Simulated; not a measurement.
# The cost of calculations on Rb2F3

Rb2F3 has 5 atoms, and is taken here with a charge of −1 and with spin multiplicity 1. A run at the CCSD(T)/def2-TZVPD level (186 basis functions) took 3.2 min, on 2 threads of an Arm Neoverse V2, building on an earlier run. Every run below took under five minutes.

Neighbour distances: Rb–Rb 3.78 Å, Rb–F 2.49 to 2.81 Å. Single points, computed with an electronic-structure code. Settings: no search from other starts. Each run used 2 threads of an Arm Neoverse V2.

| Method | Basis | Energy (hartree) | Correlation energy (hartree) | HOMO–LUMO gap (eV) | Wall time | Notes |
| --- | --- | --- | --- | --- | --- | --- |
| LDA | def2-TZVPD (186 functions) | −345.99344 | – | 1.92 | 1.9 s | core potential; started from an earlier run |
| PBE-D4 | def2-TZVPD (186 functions) | −347.80299 | – | 1.60 | 4.0 s | core potential; started from an earlier run |
| r²SCAN-D4 | def2-TZVPD (186 functions) | −347.98663 | – | 2.26 | 6.0 s | core potential; started from an earlier run |
| HF | STO-3G (59 functions) | −6109.10745 | – | 9.39 | 0.35 s |  |
| B3LYP-D4 | def2-TZVPD (186 functions) | −348.12067 | – | 3.27 | 5.5 s | core potential; started from an earlier run |
| LC-ωPBE | def2-TZVPD (186 functions) | −347.98750 | – | 6.97 | 3.8 s | core potential; started from an earlier run |
| PBE0-D4 | def2-TZVPD (186 functions) | −347.78742 | – | 3.67 | 4.9 s | core potential; started from an earlier run |
| RPA@PBE | def2-TZVPD (186 functions) | −347.63560 | −1.46229 | – | 8.5 s | 3 frozen orbitals; core potential; started from an earlier run |
| CCSD(T) | def2-TZVPD (186 functions) | −347.24433 | −1.01714 | – | 3.2 min | 3 frozen orbitals; core potential; started from an earlier run |

No ratio to PBE-D4/def2-TZVPD is drawn for the higher levels, because of a start from an earlier run. The highest filled level lies above zero in at least one run, where the extra charge is then held only by the finite basis.

The CCSD(T)/def2-TZVPD run was launched with `dft run in.yaml --threads 2 --pin off --events-out ev --progress --plain --max-ram 4352MiB`.

Each time is the wall time of a single run on a shared host, where other jobs can slow it. The program was a development build of December 2026, and later builds may differ in speed. The results hold for the settings shown, and need not be converged.
